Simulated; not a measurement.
# The cost of calculations on LiSi2H2O

LiSi2H2O has 6 atoms, and is taken here as neutral and with spin multiplicity 2. A run at the CCSD(T)/def2-TZVPP level (162 basis functions) needed 98 s, on 2 threads of an Arm Neoverse V2.

Neighbour distances include: Si–Si 2.18 Å, Si–O 1.75 Å, Li–Si 2.47 to 2.65 Å, Li–O 1.85 Å. Single points, computed with an electronic-structure code. Settings: def2-TZVPP (162 functions); unrestricted. Hardware for each run: 2 threads of an Arm Neoverse V2.

| Method | Energy (hartree) | Correlation energy (hartree) | Wall time | Notes |
| --- | --- | --- | --- | --- |
| PBE-D4 | −662.58627 | – | 4.6 s |  |
| r²SCAN-D4 | −662.88448 | – | 16 s |  |
| B3LYP-D4 | −663.02964 | – | 8.5 s |  |
| PBE0-D4 | −662.63754 | – | 8.0 s |  |
| ωB97M-V | −662.90042 | – | 32 s |  |
| CCSD(T) | −661.93404 | −0.55035 | 98 s | 11 frozen orbitals |

No ratio to PBE-D4 is drawn for the higher levels, because of different settings or searches for a lower state. ⟨S²⟩ of the unrestricted determinant reaches 1.09, against 0.75 for a pure spin state. The T1 diagnostic reaches 0.049, so coupled cluster is less dependable here than usual.

The CCSD(T) run was launched with `dft run in.yaml --threads 2 --pin off --events-out ev --progress --plain --max-ram 4352MiB`.

Times are wall-clock times, each measured once on a shared host, where other jobs can slow it. The program was a development build of December 2026, and later builds may differ in speed. Unless noted, its times include a search for a lower state from other starts. The results hold for the settings shown, and need not be converged.
